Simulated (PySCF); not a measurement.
# What KT3 and B3LYP cost for C8H9N

C8H9N (SMILES C=CC1C=NC(=C)C1=C) has 18 atoms, and is taken here as neutral and with spin multiplicity 1. A run at the B3LYP/def2-SVP level (171 basis functions) needed 24 s in PySCF, on 1 thread of an AMD EPYC.

Neighbour distances: C–N 1.27 to 1.40 Å, C–C 1.32 to 1.51 Å, C–H 1.07 to 1.10 Å. Single point, run with PySCF 2.14.0 (with in-house routines). Settings: def2-SVP (171 functions); density fitting; continuum solvent, acetonitrile. B3LYP took 24 s on 1 thread of an AMD EPYC. Result: energy −364.67965 hartree, HOMO–LUMO gap 4.87 eV, dipole 2.68 D.

The geometry is the same as above. NMR calculation with field gradients and fields on a grid, computed with PySCF 2.14.0 (with in-house routines). Settings: pcSseg-1 (198 functions); density fitting; continuum solvent, acetonitrile. KT3 took 73 s on 1 thread of an AMD EPYC. Result: mean C shielding 62.7 ppm, mean H shielding 26.11 ppm, HOMO–LUMO gap 3.39 eV.

Times are wall-clock times, each measured once on a host shared with other jobs, which makes it rough. Results belong to these settings; their convergence is not shown here.
